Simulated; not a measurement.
# What r²SCAN and PBE0 cost for Al2H2Br2F2

Al2H2Br2F2 has 8 atoms, and is taken here as neutral and with spin multiplicity 1. A geometry optimisation at the PBE0-D4/def2-TZVP level (244 basis functions) took 74 s, on 4 threads of an Intel Xeon 6975P-C (Granite Rapids). Every run below took under five minutes.

Neighbour distances: Al–Br 2.42 to 2.44 Å, Al–Al 2.96 Å, Al–F 1.64 Å, Al–H 1.50 to 1.52 Å. Single points, run with an electronic-structure code. Each one ran with 2 threads of an Arm Neoverse V1.
- r²SCAN-D4 (def2-SVP, 138 functions; no search from other starts): 4.2 s; energy −5833.27791 hartree, HOMO–LUMO gap 6.90 eV
- HF (STO-3G, 66 functions): 0.50 s; energy −5764.89650 hartree

No cost ratio is given, since the runs differ in settings.

Neighbour distances at the start: Al–Br 2.42 to 2.44 Å, Al–Al 2.96 Å, Al–F 1.64 Å, Al–H 1.50 to 1.52 Å. Geometry optimisation, run with an electronic-structure code. Settings: def2-TZVP (244 functions). PBE0-D4 took 74 s on 4 threads of an Intel Xeon 6975P-C (Granite Rapids). Result: energy −5833.47595 hartree.

The PBE0-D4/def2-TZVP run was launched with `dft run in.yaml --threads 4 --pin off --events-out ev --progress --plain --max-ram 11315MiB`.

Times are wall-clock times, each measured once on a shared host, where other jobs can slow it. The program was a development build of December 2026, and later builds may differ in speed. Unless noted, its times include a search for a lower state from other starts. Results belong to these settings; their convergence is not shown here.
